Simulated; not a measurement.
# What PBE and r²SCAN cost for Mo2GeS4

The system is a crystal of composition Mo2GeS4. A run at the r²SCAN level (7 atoms, 12×12×2 k mesh) finished in 25 s, on 1 thread of an Arm Neoverse V2. Every run below took under a minute.

Cell: 7 atoms, space group P-3m1, edges of 3.155, 3.155 and 15.963 Å, angles of 90°, 90° and 120°, 19.66 Å³ per atom. Single points with forces and stress, run with an electronic-structure code. Settings: no spin polarisation. Hardware for each run: 1 thread of an Arm Neoverse V2.

| Method | Basis | k mesh | Gap (eV) | Pressure (GPa) | Largest force (eV/Å) | Wall time |
| --- | --- | --- | --- | --- | --- | --- |
| PBE | PAW, 420 eV | 6×6×2 | none | 0.1 | 0.055 | 4.9 s |
| r²SCAN | PAW, 500 eV | 12×12×2 | none | −1.0 | 0.254 | 25 s |

No cost ratio is given, since the runs differ in settings.

The r²SCAN run was launched with `dft run input.yaml --threads 1 --pin off --max-ram 2560MiB --backend cpu --events-out ev --progress --plain --runs-dir out`.

Each time is the wall time of a single run on a shared host, where other jobs can slow it. The program was a development build of December 2026, and later builds may differ in speed. Results belong to these settings; their convergence is not shown here.
